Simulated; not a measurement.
# C2H3LiO2: results and run times by method

C2H3LiO2 (SMILES CC(=O)[O-].[Li+]) has 8 atoms, and is taken here as neutral and with spin multiplicity 1. A run at the CCSD(T)/def2-TZVPPD level (227 basis functions) finished in 82 s, on 4 threads of an Arm Neoverse V1.

Neighbour distances: C–O 1.26 to 1.27 Å, C–C 1.50 Å, C–H 1.09 Å. No bond of normal length joins Li and C2H3O2, which come within 3.48 Å. Single points, computed with an electronic-structure code. Settings: def2-TZVPPD (227 functions). Hardware for each run: 4 threads of an Arm Neoverse V1.
- PBE-D4: 3.2 s; energy −235.79934 hartree
- r²SCAN-D4: 4.0 s; energy −235.94891 hartree
- B3LYP-D4: 2.2 s; energy −236.08868 hartree
- PBE0-D4: 1.9 s; energy −235.79777 hartree, HOMO–LUMO gap 2.16 eV
- ωB97M-V: 7.0 s; energy −235.98568 hartree
- CCSD(T) (4 frozen orbitals): 82 s; energy −235.63025 hartree, correlation energy −0.89663 hartree

With matching settings and hardware, r²SCAN-D4 took about 1.3 times as long as PBE-D4, ωB97M-V about 2.2 times and CCSD(T) about 26 times.

The CCSD(T) run was launched with `dft run in.yaml --threads 4 --pin off --events-out ev --progress --plain --max-ram 9574MiB`.

Times are wall-clock times, each measured once on a shared host, where other jobs can slow it. The program was a development build of December 2026, and later builds may differ in speed. Unless noted, its times include a search for a lower state from other starts. The results hold for the settings shown, and need not be converged.
